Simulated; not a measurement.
# Timings for CH8BNO: PBE and B3LYP

CH8BNO has 12 atoms, and is taken here as neutral and with spin multiplicity 1. A geometry optimisation at the B3LYP-D4/6-31G* level (76 basis functions) needed 30 s, on 1 thread of an Intel Xeon 6975P-C (Granite Rapids). Every run below took under a minute.

Neighbour distances at the start include: B–N 1.48 Å, B–C 1.57 Å, O–H 0.97 to 0.99 Å, N–H 1.01 Å. No bond of normal length joins CH6BN and H2O, which come within 2.26 Å. Geometry optimisation, computed with an electronic-structure code. Settings: 6-31G* (76 functions). B3LYP-D4 took 30 s on 1 thread of an Intel Xeon 6975P-C (Granite Rapids). Result: energy −197.79340 hartree, dipole 2.79 D.

Neighbour distances at the start include: B–N 1.41 Å, B–C 1.58 Å, O–H 0.98 to 0.99 Å, N–H 1.02 Å. No bond of normal length joins CH6BN and H2O, which come within 1.86 Å. Geometry optimisation, computed with an electronic-structure code. Settings: 6-31G* (76 functions). PBE took 35 s on 1 thread of an Arm Neoverse V1. Result: energy −197.51237 hartree, dipole 2.79 D.

The B3LYP-D4 run was launched with `dft run input.yaml --threads 1 --pin off --max-ram 2048MiB --backend cpu --events-out ev --progress --plain --runs-dir out`.

Times are wall-clock times, each measured once on a host shared with other jobs, which makes it rough. The program was a development build of December 2026, and later builds may differ in speed. Unless noted, its times include a search for a lower state from other starts. Results belong to these settings; their convergence is not shown here.
